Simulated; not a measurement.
# How long does r²SCAN take for C4H4N2OSe?

C4H4N2OSe (SMILES C#[N+][Se-].C=COC#N) has 12 atoms, and is taken here as neutral and with spin multiplicity 1. A run at the r²SCAN-D4/def2-SVP level (150 basis functions) needed 2.0 s, on 4 threads of an Arm Neoverse V1.

Neighbour distances include: N–Se 1.68 Å, C–O 1.27 to 1.38 Å, C–N 1.15 to 1.17 Å, C–C 1.32 Å. No bond of normal length joins C3H3NO and CHNSe, which come within 2.57 Å. Single points, run with an electronic-structure code. Each run used 4 threads of an Arm Neoverse V1.
- r²SCAN-D4 (def2-SVP, 150 functions; no search from other starts): 2.0 s; energy −2740.22503 hartree
- HF (STO-3G, 57 functions): 0.30 s; energy −2706.62408 hartree

No cost ratio is given, since the runs differ in settings.

The r²SCAN-D4/def2-SVP run was launched with `dft run input.yaml --threads 4 --pin off --max-ram 7830MiB --events-out events.jsonl --progress --plain --runs-dir runs`.

Each time is the wall time of a single run on a shared host, where other jobs can slow it. The program was a development build of December 2026, and later builds may differ in speed. Unless noted, its times include a search for a lower state from other starts. The results hold for the settings shown, and need not be converged.
